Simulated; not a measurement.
# How long does PBE0 take for Si18H24?

Si18H24 has 42 atoms, and is taken here with a charge of −1 and with spin multiplicity 2. A run at the PBE0-D4/def2-TZVP level (810 basis functions) took 21 s, on one NVIDIA H100 GPU and 2 threads of an AMD EPYC 7R13 (Zen 3).

Neighbour distances: Si–Si 2.35 to 2.37 Å, Si–H 1.51 Å. Single points, run with an electronic-structure code. Settings: def2-TZVP (810 functions); unrestricted; no search from other starts; density fitting. Each one ran with one NVIDIA H100 GPU and 2 threads of an AMD EPYC 7R13 (Zen 3).

| Method | Energy (hartree) | Wall time | Notes |
| --- | --- | --- | --- |
| PBE-D4 | −5223.11190 | 16 s | started from an earlier run |
| PBE0-D4 | −5223.62124 | 21 s |  |

No cost ratio is given, since the runs differ in settings. The highest filled level lies above zero in at least one run, where the extra charge is then held only by the finite basis.

The PBE0-D4 run was launched with `dft run in.yaml --threads 2 --pin off --events-out ev --progress --plain --max-ram 20480MiB --backend cuda --devices 0, --max-vram 18GiB`.

Each time is the wall time of a single run on a host shared with other jobs, which makes it rough. Other jobs may have used the GPU too. The program was a development build of December 2026, and later builds may differ in speed. The results hold for the settings shown, and need not be converged.
